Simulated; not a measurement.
# C4H16O5SiTi: results and run times by method

C4H16O5SiTi has 27 atoms, and is taken here as neutral and with spin multiplicity 1. A run at the MP2/def2-TZVPP level needed 43 s, on 8 threads of an Intel Xeon Platinum 8488C (Sapphire Rapids).

Neighbour distances include: Ti–O 1.77 to 2.16 Å, Si–O 1.66 Å, C–O 1.39 to 1.40 Å, Ti–H 2.20 Å. The geometry comes from a search for a transition state. Single points, computed with an electronic-structure code. Settings: def2-TZVPP. Hardware for each run: 8 threads of an Intel Xeon Platinum 8488C (Sapphire Rapids).

| Method | Energy (hartree) | Dipole (D) | Wall time | Notes |
| --- | --- | --- | --- | --- |
| LDA | −1670.20289 | 2.27 | 11 s | also forces |
| PBE-D4 | −1676.62203 | 2.25 | 14 s | also forces |
| B97M-V | −1677.18751 | 2.32 | 38 s | also forces |
| r²SCAN-D4 | −1677.26615 | 2.24 | 19 s | also forces |
| B3LYP-D4 | −1677.67789 | 2.17 | 31 s | also forces |
| PBE0-D4 | −1676.66836 | 2.14 | 31 s | also forces |
| ωB97M-V | −1677.27786 | 2.14 | 48 s | also forces |
| PBE-QIDH | −1676.38109 | – | 45 s |  |
| MP2 | −1675.34971 | – | 43 s |  |

On like hardware and at like settings, r²SCAN-D4 took about 1.4 times as long as PBE-D4, and PBE0-D4 about 2.2 times. No ratio to PBE-D4 is drawn for ωB97M-V, PBE-QIDH or MP2, because of different settings or possibly different loads on the hosts.

The MP2 run was launched with `dft run input.yaml --threads 8 --pin off --max-ram 18432MiB --backend cpu --events-out ev --progress --plain --runs-dir out`.

Times are wall-clock times, each measured once on a shared host, where other jobs can slow it. The times of the program are those of a development build of December 2026. Unless noted, its times include a search for a lower state from other starts. Results belong to these settings; their convergence is not shown here.
